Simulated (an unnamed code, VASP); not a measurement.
# Mg12Cd4Te16 at 2 levels of theory: results, times and hardware

The system is an interface cell of composition Mg12Cd4Te16. A run at the HSE06 level (32 atoms, 4×3×1 k mesh) finished in 38 s in the unnamed code, on one NVIDIA GB200 GPU and 8 threads of an Arm Neoverse V2.

Cell: 32 atoms, edges of 4.589, 6.489 and 36.280 Å, angles of 90°. Single point with forces, populations and analysis of states, run with the unnamed code. Settings: plane waves to 420 eV with PAW; a 4×3×1 k mesh; no spin polarisation. HSE06 took 38 s on one NVIDIA GB200 GPU and 8 threads of an Arm Neoverse V2. Result: gap 2.27 eV, largest force 0.125 eV/Å.

The cell is the same as above. Single point with forces and stress, computed with VASP 6.6.1. Settings: plane waves to 520 eV with PAW (Cd, Mg, Te); a 6×4×1 k mesh; no spin polarisation. PBEsol result: gap 1.33 eV, largest force 0.016 eV/Å.

The HSE06 run was launched with `dft run in.yaml --threads 8 --pin off --max-ram 118750MiB --runs-dir r --events-out ev --progress --plain --backend cuda --devices 0, --max-vram 170GiB`.

Each time is the wall time of a single run on a shared host, where other jobs can slow it. Other jobs may have used the GPU too. The times of the unnamed code are those of a development build of December 2026. Gaps lie between the cell's highest filled and lowest empty level on the k mesh. Results belong to these settings; their convergence is not shown here.
